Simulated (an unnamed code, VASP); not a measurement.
# The cost of calculations on MgZn5

The system is a crystal of composition MgZn5. A run at the r²SCAN level (6 atoms, 9×9×2 k mesh) needed 5.1 min in VASP, with 1 MPI rank on an Intel Xeon.

Cell: 6 atoms, space group P-6m2, edges of 2.797, 2.797 and 14.373 Å, angles of 90°, 90° and 120°, 16.23 Å³ per atom. Single point with forces, stress and analysis of states, computed with the unnamed code. Settings: plane waves to 420 eV with PAW; an 18×18×4 k mesh; no spin polarisation; PBE. Result: no gap, pressure −0.2 GPa, largest force 0.067 eV/Å.

The cell is the same as above. Single point with forces and stress, run with VASP 6.6.1. Settings: plane waves to 660 eV with PAW (Mg, Zn); a 9×9×2 k mesh; no spin polarisation. r²SCAN took 5.1 min with 1 MPI rank on an Intel Xeon. Result: no gap, pressure −3.7 GPa, largest force 0.109 eV/Å.

The time of r²SCAN includes a first step with PBE, which took 72 s.

Each step of the r²SCAN run was launched with `mpirun -np 1 vasp_std > vasp.out`.

Each time is the wall time of a single run on a host shared with other jobs, which makes it rough. The unnamed code was a development build of December 2026. Results belong to these settings; their convergence is not shown here.
